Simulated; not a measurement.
# Timings for C10H18Zr: PBE, PBE0 and more

C10H18Zr has 29 atoms, and is taken here as neutral and with spin multiplicity 3, which need not be its ground state. A run at the PBE0-D4/def2-TZVP level (458 basis functions) needed 16 s, on one NVIDIA H100 GPU and 2 threads of an AMD EPYC 7R13 (Zen 3). Every run below took under a minute.

Neighbour distances: Zr–C 2.47 to 2.48 Å, C–C 1.43 to 1.50 Å, Zr–H 1.87 to 1.88 Å, C–H 1.10 to 1.11 Å. Single points, run with an electronic-structure code. Settings: def2-TZVP (458 functions); unrestricted; no search from other starts; density fitting; core potential. Hardware for each run: one NVIDIA H100 GPU and 2 threads of an AMD EPYC 7R13 (Zen 3).

| Method | Energy (hartree) | Wall time | Notes |
| --- | --- | --- | --- |
| PBE-D4 | −438.45759 | 20 s | started from an earlier run |
| r²SCAN-D4 | −438.75051 | 16 s | started from an earlier run |
| PBE0-D4 | −438.48337 | 16 s |  |

No ratio to PBE-D4 is drawn for r²SCAN-D4 or PBE0-D4, because of different settings or a start from an earlier run.

The PBE0-D4 run was launched with `dft run in.yaml --threads 2 --pin off --events-out ev --progress --plain --max-ram 32768MiB --backend cuda --devices 0, --max-vram 18GiB`.

Times are wall-clock times, each measured once on a host shared with other jobs, which makes it rough. Other jobs may have used the GPU too. The program was a development build of December 2026, and later builds may differ in speed. The results hold for the settings shown, and need not be converged.
